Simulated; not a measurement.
# CH4F2Si at 2 levels of theory: results, times and hardware

CH4F2Si has 8 atoms, and is taken here with a charge of +1 and with spin multiplicity 2. A run at the PBE0-DH/cc-pVTZ-DK level (180 basis functions) finished in 95 s, on 2 threads of an Arm Neoverse V1. Every run below took under five minutes.

Neighbour distances include: Si–F 1.60 Å, Si–C 1.88 Å, C–F 1.39 Å, Si–H 1.48 Å. Single point with forces, run with an electronic-structure code. Settings: cc-pVTZ-DK (180 functions); unrestricted; scalar-relativistic. PBE0-DH (8 frozen orbitals) took 95 s on 2 threads of an Arm Neoverse V1. Result: energy −529.82854 hartree.

Another geometry was used too. Neighbour distances: Si–F 2.00 Å. No bond of normal length joins its 7 pieces, which come within 1.37 Å. The geometry need not be a minimum. Single point, run with an electronic-structure code. Settings: def2-mTZVP (91 functions); unrestricted. LDA took 2.5 s on 2 threads of an Arm Neoverse V1. Result: energy −526.37463 hartree.

The PBE0-DH/cc-pVTZ-DK run was launched with `dft run in.yaml --threads 2 --pin off --events-out ev --progress --plain --max-ram 4352MiB`.

Each time is the wall time of a single run on a host shared with other jobs, which makes it rough. The times of the program are those of a development build of December 2026. Unless noted, its times include a search for a lower state from other starts. Results belong to these settings; their convergence is not shown here.
